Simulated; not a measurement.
# What PBE and RPA@PBE cost for Ti5H14O17

Ti5H14O17 has 36 atoms, and is taken here as neutral and with spin multiplicity 1. A run at the RPA@PBE/def2-SVP level (463 basis functions) needed 7.5 s, on one NVIDIA H100 GPU and 2 threads of an AMD EPYC 7R13 (Zen 3), building on an earlier run. Every run below took under a minute.

Neighbour distances: Ti–Ti 3.11 to 3.86 Å, Ti–O 1.76 to 2.57 Å, Ti–H 2.32 Å, O–H 0.97 to 1.01 Å. Single points, computed with an electronic-structure code. Settings: no search from other starts. Each one ran with one NVIDIA H100 GPU and 2 threads of an AMD EPYC 7R13 (Zen 3).

| Method | Basis | Energy (hartree) | Correlation energy (hartree) | HOMO–LUMO gap (eV) | Dipole (D) | Wall time | Notes |
| --- | --- | --- | --- | --- | --- | --- | --- |
| BLYP-D4 | def2-TZVP (836 functions) | −5536.52152 | – | 3.63 | – | 7.0 s | density fitting; started from an earlier run |
| PBE-D4 | def2-TZVP (836 functions) | −5534.07307 | – | 3.65 | 3.45 | 8.6 s | density fitting; started from an earlier run; also forces |
| r²SCAN-D4 | def2-TZVP (836 functions) | −5535.71327 | – | – | – | 8.5 s | density fitting |
| HF | def2-TZVP (836 functions) | −5524.46401 | – | 14.41 | – | 5.5 s | density fitting; started from an earlier run |
| B3LYP-D4 | def2-TZVP (836 functions) | −5536.52962 | – | 5.62 | – | 7.0 s | density fitting; started from an earlier run |
| PBE0-D4 | def2-TZVP (836 functions) | −5534.01111 | – | 6.16 | – | 6.5 s | density fitting; started from an earlier run |
| ωB97M-V | 6-31G (316 functions) | −5534.50669 | – | – | 4.59 | 12 s | also forces |
| MP2 | def2-SVP (463 functions) | −5527.16975 | −4.88199 | – | – | 5.5 s | 42 frozen orbitals; started from an earlier run |
| RPA@PBE | def2-SVP (463 functions) | −5529.03794 | −7.27970 | – | – | 7.5 s | 42 frozen orbitals; started from an earlier run |

No ratio to PBE-D4/def2-TZVP is drawn for the higher levels, since the runs differ in settings.

The RPA@PBE/def2-SVP run was launched with `dft run in.yaml --threads 2 --pin off --events-out ev --progress --plain --max-ram 22528MiB --backend cuda --devices 0, --max-vram 18GiB`.

Each time is the wall time of a single run on a shared host, where other jobs can slow it. Other jobs may have used the GPU too. The program was a development build of December 2026, and later builds may differ in speed. Results belong to these settings; their convergence is not shown here.
